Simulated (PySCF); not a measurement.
# How long does WP04 take for C4H12BN?

C4H12BN (SMILES CBNCCC) has 18 atoms, and is taken here as neutral and with spin multiplicity 1. An NMR calculation at the WP04/pcSseg-1 level (162 basis functions) needed 17 s in PySCF, on 1 thread of an Arm Neoverse V1. Every run below took under a minute.

Neighbour distances include: C–N 1.44 Å, B–N 1.38 Å, C–C 1.52 to 1.53 Å, B–C 1.59 Å. NMR calculations, run with PySCF 2.14.0 (with in-house routines). Settings: density fitting. Hardware for each run: 1 thread of an Arm Neoverse V1.

| Method | Basis | Mean C shielding (ppm) | Mean H shielding (ppm) | HOMO–LUMO gap (eV) | Wall time | Notes |
| --- | --- | --- | --- | --- | --- | --- |
| PBE0 | STO-3G (42 functions) | 210.1 | 31.44 | 10.04 | 4.0 s | also field gradients |
| WP04 | pcSseg-1 (162 functions) | 148.3 | 30.28 | 7.67 | 17 s |  |

No ratio is drawn from the two times, since the runs differ in settings.

Each time is the wall time of a single run on a shared host, where other jobs can slow it. Results belong to these settings; their convergence is not shown here.
